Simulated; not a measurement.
# The cost of calculations on C4H3BrOSe

C4H3BrOSe (SMILES Oc1cc[se]c1Br) has 10 atoms, and is taken here as neutral and with spin multiplicity 1. A run at the CCSD(T)/def2-SVP level (149 basis functions) finished in 93 s, on 2 threads of an Arm Neoverse V1. Every run below took under five minutes.

Neighbour distances include: C–Br 1.86 Å, C–Se 1.85 to 1.86 Å, C–O 1.35 Å, C–C 1.36 to 1.43 Å. Single points, computed with an electronic-structure code. Each one ran with 2 threads of an Arm Neoverse V1.

| Method | Basis | Energy (hartree) | Correlation energy (hartree) | Wall time | Notes |
| --- | --- | --- | --- | --- | --- |
| MP2 | def2-TZVPP (293 functions) | −5201.80201 | −1.41898 | 20 s | 23 frozen orbitals |
| CCSD(T) | def2-SVP (149 functions) | −5200.73592 | −1.23248 | 93 s | 23 frozen orbitals |

No cost ratio is given, since the runs differ in settings.

Another geometry was used too. Neighbour distances include: C–Br 1.88 Å, C–Se 1.85 to 1.87 Å, C–O 1.35 Å, C–C 1.36 to 1.42 Å. Single point, computed with an electronic-structure code. Settings: def2-SVP (149 functions); no search from other starts. r²SCAN-D4 took 4.2 s on 2 threads of an Arm Neoverse V1. Result: energy −5204.22271 hartree, HOMO–LUMO gap 3.90 eV.

The CCSD(T)/def2-SVP run was launched with `dft run input.yaml --threads 2 --pin off --max-ram 5220MiB --events-out events.jsonl --progress --plain --runs-dir runs`.

Times are wall-clock times, each measured once on a host shared with other jobs, which makes it rough. The program was a development build of December 2026, and later builds may differ in speed. Unless noted, its times include a search for a lower state from other starts. Results belong to these settings; their convergence is not shown here.
